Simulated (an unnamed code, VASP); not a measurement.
The cost of calculations on PbP3

The system is a crystal of composition PbP3. A relaxation of cell and atoms at the r²SCAN level (4 atoms, 10×10×10 k mesh) finished in 17 min in VASP, with 1 MPI rank on an AMD EPYC (Zen 5).

Starting cell: 4 atoms, space group Pm-3m, edges of 5.267 Å, angles of 90°, 36.52 Å³ per atom. Relaxation of cell and atoms, computed with VASP 6.6.1. Settings: plane waves to 550 eV with PAW (P, Pb_d); a 10×10×10 k mesh; no spin polarisation. r²SCAN took 17 min with 1 MPI rank on an AMD EPYC (Zen 5). Result: relaxed volume 37.08 Å³/atom, no gap.

The time of r²SCAN includes a first relaxation with PBE, which took 2.9 min.

Starting cell: 4 atoms, space group Pm-3m, edges of 4.321 Å, angles of 90°, 20.17 Å³ per atom. Relaxation of cell and atoms, run with the unnamed code. Settings: plane waves to 420 eV with PAW; a 12×12×12 k mesh; no spin polarisation; PBE. Result: relaxed volume 19.75 Å³/atom, no gap.

Each step of the r²SCAN run was launched with:
    mpirun -np 1 vasp_std > vasp.out

Each time is the wall time of a single run on a shared host, where other jobs can slow it. The unnamed code was a development build of December 2026. The results hold for the settings shown, and need not be converged.
